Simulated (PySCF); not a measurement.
# The cost of calculations on GdNH6

GdNH6 has 8 atoms, and is taken here with a charge of −1 and with spin multiplicity 1. A run at the TPSSh level (75 basis functions) took 5.4 s in PySCF, on 2 threads of an Arm Neoverse V2, building on an earlier run.

Neighbour distances: Gd–N 2.70 Å, Gd–H 2.32 to 2.60 Å, N–H 1.02 to 1.05 Å. Single points with forces, computed with PySCF 2.14.0. Settings: Gd lcecp-0-SVP with ECP54, H def2-SVP, N def2-SVP (75 functions); density fitting; 8 f electrons in the core, outside the multiplicity; started from an earlier run. Each one ran with 2 threads of an Arm Neoverse V2.
- BP86: 3.6 s; energy −88.23815 hartree, HOMO–LUMO gap 3.09 eV
- TPSSh: 5.4 s; energy −88.18170 hartree, HOMO–LUMO gap 3.84 eV

No ratio is drawn from the two times, because of a start from an earlier run. The highest filled level lies above zero in at least one run, where the extra charge is then held only by the finite basis.

The TPSSh run was launched with `OMP_NUM_THREADS=2 python run.py`.

Each time is the wall time of a single run on a shared host, where other jobs can slow it. Results belong to these settings; their convergence is not shown here.
